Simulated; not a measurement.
# The cost of calculations on KGdO2

The system is a crystal of composition KGdO2. A relaxation of cell and atoms at the r²SCAN level (4 atoms, 9×9×9 k mesh) took 3.6 min, on 1 thread of an Arm Neoverse V1.

Starting cell: 4 atoms, space group R-3m, edges of 6.522 Å, angles of 31.3°, 16.62 Å³ per atom. Relaxations of cell and atoms, computed with an electronic-structure code. Further output: populations. Settings: spin-polarised.

| Method | Basis | k mesh | Relaxed volume (Å³/atom) | Gap (eV) | Net moment (μB) | Wall time | Hardware |
| --- | --- | --- | --- | --- | --- | --- | --- |
| PBE | PAW, 420 eV | 6×6×6 | 17.02 | 3.04 | 7.00 | 45 s | 1 thread, Arm Neoverse V2 |
| r²SCAN | PAW, 500 eV | 9×9×9 | 16.63 | 3.80 | 7.00 | 3.6 min | 1 thread, Arm Neoverse V1 |

No cost ratio is given, since the runs differ in hardware and settings.

The r²SCAN run was launched with `dft run input.yaml --threads 1 --pin off --max-ram 2560MiB --backend cpu --events-out ev --progress --plain --runs-dir out`.

Each time is the wall time of a single run on a shared host, where other jobs can slow it. The program was a development build of December 2026, and later builds may differ in speed. With spin, its times can include a search for a lower state. Gaps are read on the k mesh, which can miss the band edges. Some runs may not have reached the lowest state. Results belong to these settings; their convergence is not shown here.
